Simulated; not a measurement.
# Timings for Sr3Zn: PBE and r²SCAN

The system is a crystal of composition Sr3Zn. A relaxation of cell and atoms at the r²SCAN level (8 atoms, 6×6×6 k mesh) took 2.5 min, on 1 thread of a virtual AMD Turin (Zen 5). Every run below took under five minutes.

Starting cell: 8 atoms, space group Pm-3n, edges of 6.948 Å, angles of 90°, 41.92 Å³ per atom. Relaxations of cell and atoms, computed with an electronic-structure code. Settings: a 6×6×6 k mesh; no spin polarisation.
- PBE (plane waves to 420 eV with PAW): 26 s on 1 thread of an AMD EPYC 9B45 (Zen 5); relaxed volume 42.60 Å³/atom, no gap
- r²SCAN (plane waves to 500 eV with PAW; also fields on a grid): 2.5 min on 1 thread of a virtual AMD Turin (Zen 5); relaxed volume 42.22 Å³/atom, no gap

No cost ratio is given, since the runs differ in hardware and settings.

The r²SCAN run was launched with `dft run input.yaml --threads 1 --pin off --max-ram 3072MiB --backend cpu --events-out ev --progress --plain --runs-dir out`.

Each time is the wall time of a single run on a shared host, where other jobs can slow it. The times of the program are those of a development build of December 2026. Results belong to these settings; their convergence is not shown here.
